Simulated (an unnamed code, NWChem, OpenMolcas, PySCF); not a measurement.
# CH4ClFOSi at 12 levels of theory: results, times and hardware

CH4ClFOSi (SMILES C[Si](O)(F)Cl) has 9 atoms, and is taken here as neutral and with spin multiplicity 1. A run at the CCSD(T)/def2-SVP level (98 basis functions) needed 27 s in the unnamed code, on 1 thread of an Arm Neoverse V2.

Neighbour distances include: Si–Cl 2.05 Å, Si–F 1.59 Å, Si–O 1.62 Å, Si–C 1.83 Å. Single points, run with the unnamed code. Settings: def2-SVP (98 functions). Each one ran with 1 thread of an Arm Neoverse V2.

| Method | Energy (hartree) | Correlation energy (hartree) | HOMO–LUMO gap (eV) | Wall time | Notes |
| --- | --- | --- | --- | --- | --- |
| BLYP | −964.98226 | – | 7.57 | 6.6 s |  |
| SVWN5 | −960.86467 | – | 7.79 | 4.2 s |  |
| r²SCAN | −964.89478 | – | 9.02 | 14 s |  |
| HF | −962.71352 | – | 17.01 | 2.8 s |  |
| B3LYP | −965.07958 | – | 9.63 | 7.8 s |  |
| BHLYP | −964.95350 | – | 12.45 | 8.7 s |  |
| PBE0 | −964.55509 | – | 10.38 | 10 s |  |
| B2PLYP | −964.59031 | – | – | 13 s | 13 frozen orbitals |
| MP2 | −963.45144 | −0.73792 | – | 4.2 s | 13 frozen orbitals |
| RPA@PBE | −963.81548 | −1.14510 | – | 12 s | 13 frozen orbitals |
| CCSD(T) | −963.50555 | −0.79203 | – | 27 s | 13 frozen orbitals |

On like hardware and at like settings, B3LYP took about 1.2 times as long as BLYP, B2PLYP about 1.9 times and RPA@PBE about 1.8 times. No ratio to BLYP is drawn for some of the others, because of different settings or possibly different loads on the hosts. MP2 gives 93 % of the correlation energy of CCSD(T).

The geometry is the same as above. Single points, computed with OpenMolcas 26.06. Settings: def2-SVP (98 functions). Each run used 1 thread of an Intel Xeon Platinum 8259CL (Cascade Lake).

| Method | Energy (hartree) | Correlation energy (hartree) | HOMO–LUMO gap (eV) | Dipole (D) | Notes |
| --- | --- | --- | --- | --- | --- |
| PBE | −964.47460 | – | 7.81 | 1.11 | also forces |
| r²SCAN | −964.89476 | – | 9.02 | 1.16 | also forces |
| HF | −962.71352 | – | 17.01 | 1.16 | also forces |
| PBE0 | −964.55509 | – | 10.38 | 1.15 | also forces |
| B2PLYP | −964.59031 | – | – | – | 13 frozen orbitals |
| MP2 | −963.45144 | −0.73792 | – | – | 13 frozen orbitals |
| CCSD(T) | −963.50555 | −0.79203 | – | – | 13 frozen orbitals; Cholesky decomposition |

The geometry is the same as above. Single points, computed with PySCF 2.14.0. Each run used 1 thread of an Arm Neoverse V2.

| Method | Basis | Energy (hartree) | Correlation energy (hartree) | HOMO–LUMO gap (eV) | Dipole (D) | Notes |
| --- | --- | --- | --- | --- | --- | --- |
| SVWN5 | 6-311+G** (150 functions) | −961.37272 | – | 7.03 | 1.21 | also forces |
| HF | def2-SVP (98 functions) | −962.71352 | – | 17.01 | 1.16 | also forces |
| PBE0 | def2-SVP (98 functions) | −964.55509 | – | 10.38 | 1.15 | also forces |
| MP2 | STO-3G (37 functions) | −952.05751 | −0.13649 | – | – | 13 frozen orbitals; also forces |
| CCSD(T) | def2-SVP (98 functions) | −963.50555 | −0.79203 | – | – | 13 frozen orbitals |

The geometry is the same as above. Single points, computed with NWChem 7.3.0. Settings: def2-SVP (98 functions). Each one ran with 1 thread of an Intel Xeon Platinum 8488C (Sapphire Rapids).

| Method | Energy (hartree) | Correlation energy (hartree) | HOMO–LUMO gap (eV) | Dipole (D) | Notes |
| --- | --- | --- | --- | --- | --- |
| PBE | −964.47460 | – | – | – | also forces |
| HF | −962.71352 | – | 17.01 | 1.16 | also forces |
| B3LYP | −965.07957 | – | 9.63 | 1.10 | also forces |
| MP2 | −963.45144 | −0.73792 | – | – | 13 frozen orbitals; also forces |
| CCSD(T) | −963.50555 | −0.79203 | – | – | 13 frozen orbitals |

On like hardware and at like settings, B3LYP took about as long as PBE. No ratio to PBE is drawn for MP2 or CCSD(T), since the runs differ in settings. MP2 gives 93 % of the correlation energy of CCSD(T).

The CCSD(T)/def2-SVP (unnamed code) run was launched with `dft run in.yaml --threads 1 --pin off --max-ram 3480MiB --events-out events.jsonl --progress --plain --runs-dir runs`.

Each time is the wall time of a single run on a shared host, where other jobs can slow it. The times of the unnamed code are those of a development build of December 2026. Unless noted, its times include a search for a lower state from other starts. Results belong to these settings; their convergence is not shown here.
